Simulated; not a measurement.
# The cost of calculations on C2H4OS

C2H4OS has 8 atoms, and is taken here as neutral and with spin multiplicity 1. A run at the CCSD(T)/def2-TZVPP level (191 basis functions) took 59 s, on 2 threads of an Arm Neoverse V2.

Neighbour distances: C–S 1.83 Å, C–C 1.27 Å, O–H 0.96 to 0.97 Å, C–H 1.07 Å. No bond of normal length joins H2O and C2H2S, which come within 2.37 Å. Single points, computed with an electronic-structure code. Settings: def2-TZVPP (191 functions). Each one ran with 2 threads of an Arm Neoverse V2.
- PBE-D4: 1.9 s; energy −551.66514 hartree
- r²SCAN-D4: 4.0 s; energy −551.89713 hartree
- B3LYP-D4: 2.7 s; energy −552.04041 hartree
- PBE0-D4: 2.5 s; energy −551.69855 hartree, HOMO–LUMO gap 5.23 eV
- ωB97M-V: 8.0 s; energy −551.93008 hartree
- CCSD(T) (8 frozen orbitals): 59 s; energy −551.23914 hartree, correlation energy −0.81400 hartree

With matching settings and hardware, r²SCAN-D4 took about 2.1 times as long as PBE-D4, ωB97M-V about 4.3 times and CCSD(T) about 32 times.

The CCSD(T) run was launched with `dft run in.yaml --threads 2 --pin off --events-out ev --progress --plain --max-ram 4352MiB`.

Times are wall-clock times, each measured once on a host shared with other jobs, which makes it rough. The program was a development build of December 2026, and later builds may differ in speed. Unless noted, its times include a search for a lower state from other starts. Results belong to these settings; their convergence is not shown here.
